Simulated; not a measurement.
# Timings for C3H2Be: r²SCAN, CCSD(T) and more

C3H2Be (SMILES [BeH][C]#C[CH]) has 6 atoms, and is taken here as neutral and with spin multiplicity 3, which need not be its ground state. A run at the CCSD(T)/def2-TZVPP level (140 basis functions) finished in 48 s, on 1 thread of an Intel Xeon at 2.5 GHz (Skylake/Cascade Lake). Every run below took under a minute.

Neighbour distances: C–C 1.25 to 1.29 Å, Be–C 1.63 Å, C–H 1.05 Å, Be–H 1.28 Å. Single points, run with an electronic-structure code. Settings: unrestricted. Each one ran with 1 thread of an Intel Xeon at 2.5 GHz (Skylake/Cascade Lake).
- r²SCAN-D4 (def2-SVP, 61 functions; no search from other starts): 3.9 s; energy −129.92455 hartree
- HF (STO-3G, 22 functions): 0.38 s; energy −127.67733 hartree

No ratio is drawn from the two times, since the runs differ in settings. ⟨S²⟩ of the unrestricted determinant reaches 2.46, against 2.00 for a pure spin state.

Another geometry was used too. Neighbour distances: C–C 1.26 to 1.30 Å, Be–C 1.62 Å, C–H 1.07 Å, Be–H 1.33 Å. Single point, computed with an electronic-structure code. Settings: def2-TZVPP (140 functions); unrestricted. CCSD(T) (3 frozen orbitals) took 48 s on 1 thread of an Intel Xeon at 2.5 GHz (Skylake/Cascade Lake). Result: energy −129.85293 hartree, correlation energy −0.51401 hartree.

⟨S²⟩ of the unrestricted determinant reaches 2.35, against 2.00 for a pure spin state.

The CCSD(T)/def2-TZVPP run was launched with `dft run input.yaml --threads 1 --pin off --max-ram 2610MiB --events-out events.jsonl --progress --plain --runs-dir runs`.

Each time is the wall time of a single run on a host shared with other jobs, which makes it rough. The times of the program are those of a development build of December 2026. Unless noted, its times include a search for a lower state from other starts. The results hold for the settings shown, and need not be converged.
